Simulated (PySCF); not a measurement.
# Timings for TbNH3F3: revPBE and M06-L

TbNH3F3 has 8 atoms, and is taken here with a charge of +1 and with spin multiplicity 1. A run at the M06-L level (101 basis functions) finished in 9.1 s in PySCF, on 2 threads of an Arm Neoverse V2, building on an earlier run. Every run below took under ten seconds.

Neighbour distances: Tb–F 1.92 Å, Tb–N 2.37 Å, N–H 1.03 Å. Single points with forces, run with PySCF 2.14.0. Settings: Tb lcecp-2-SVP with ECP53, F def2-SVP, N def2-SVP, H def2-SVP (101 functions); density fitting; 7 f electrons in the core, outside the multiplicity; started from an earlier run. Each one ran with 2 threads of an Arm Neoverse V2.

| Method | Energy (hartree) | HOMO–LUMO gap (eV) | Wall time |
| --- | --- | --- | --- |
| revPBE | −399.12282 | 6.88 | 6.6 s |
| M06-L | −399.15401 | 7.48 | 9.1 s |

No cost ratio is given, because of a start from an earlier run.

The M06-L run was launched with `OMP_NUM_THREADS=2 python run.py`.

Times are wall-clock times, each measured once on a shared host, where other jobs can slow it. Results belong to these settings; their convergence is not shown here.
